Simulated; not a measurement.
# The cost of calculations on Mo17InS35

The system is a supercell of composition Mo17InS35. A run at the HSE06 level (53 atoms, 1×1×1 shifted k mesh) took 51 s, on one NVIDIA H100 GPU and 2 threads of an AMD EPYC 7R13 (Zen 3).

Cell: 53 atoms, edges of 9.367, 9.367 and 12.083 Å, angles of 90°, 90° and 120°, 17.32 Å³ per atom. Single points with forces, run with an electronic-structure code. Settings: a 1×1×1 shifted k mesh; spin-polarised; total moment held. Hardware for each run: one NVIDIA H100 GPU and 2 threads of an AMD EPYC 7R13 (Zen 3).
- LDA (plane waves to 420 eV with PAW (an earlier set)): 7.3 s; gap 0.17 eV, largest force 0.427 eV/Å, net moment 1.00 μB
- PBEsol (plane waves to 420 eV with PAW (an earlier set)): 5.0 s; gap 0.20 eV, largest force 0.249 eV/Å, net moment 1.00 μB
- r²SCAN (plane waves to 500 eV with PAW (an earlier set)): 16 s; gap 0.37 eV, largest force 0.246 eV/Å, net moment 1.00 μB
- HSE06 (plane waves to 420 eV with PAW (an earlier set)): 51 s; largest force 0.605 eV/Å

No ratio to LDA is drawn for r²SCAN or HSE06, because of different settings or searches for a lower state. At one k point in this cell, the results of HSE06 may be off.

Each time is the wall time of a single run on a host shared with other jobs, which makes it rough. Other jobs may have used the GPU too. The program was a development build of December 2026, and later builds may differ in speed. With spin, its times can include a search for a lower state. Gaps lie between the cell's highest filled and lowest empty level on the k mesh. The 1×1×1 mesh is coarse, and a denser one would cost more. The results hold for the settings shown, and need not be converged.
